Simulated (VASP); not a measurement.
# What RPBE and r²SCAN cost for Ru27H2S

The system is a slab of composition Ru27H2S. A run at the r²SCAN+rVV10 level (30 atoms, 3×3×1 k mesh) finished in 3.7 h in VASP, with 1 MPI rank on an Intel Xeon.

Cell: 30 atoms, edges of 8.100, 8.100 and 20.777 Å, angles of 90°, 90° and 60°. Single points with forces and stress, computed with VASP 6.6.1. Settings: a 3×3×1 k mesh; no spin polarisation. Each run used 1 MPI rank on an Intel Xeon.

| Method | Basis | Gap (eV) | Largest force (eV/Å) | Wall time |
| --- | --- | --- | --- | --- |
| RPBE | PAW (H, Ru_pv, S), 400 eV | none | 0.831 | 83 min |
| revPBE-D3(BJ) | PAW (H, Ru_pv, S), 400 eV | none | 0.801 | 82 min |
| r²SCAN+rVV10 | PAW (H, Ru_pv, S), 440 eV | none | 0.910 | 3.7 h |

No ratio to RPBE is drawn for r²SCAN+rVV10, since the runs differ in settings. The forces show that the atoms are well away from equilibrium. The time of r²SCAN+rVV10 includes a first step with PBE, which took 96 min.

Each step of the r²SCAN+rVV10 run was launched with `mpirun -np 1 vasp_std > vasp.out`.

Each time is the wall time of a single run on a shared host, where other jobs can slow it. Results belong to these settings; their convergence is not shown here.
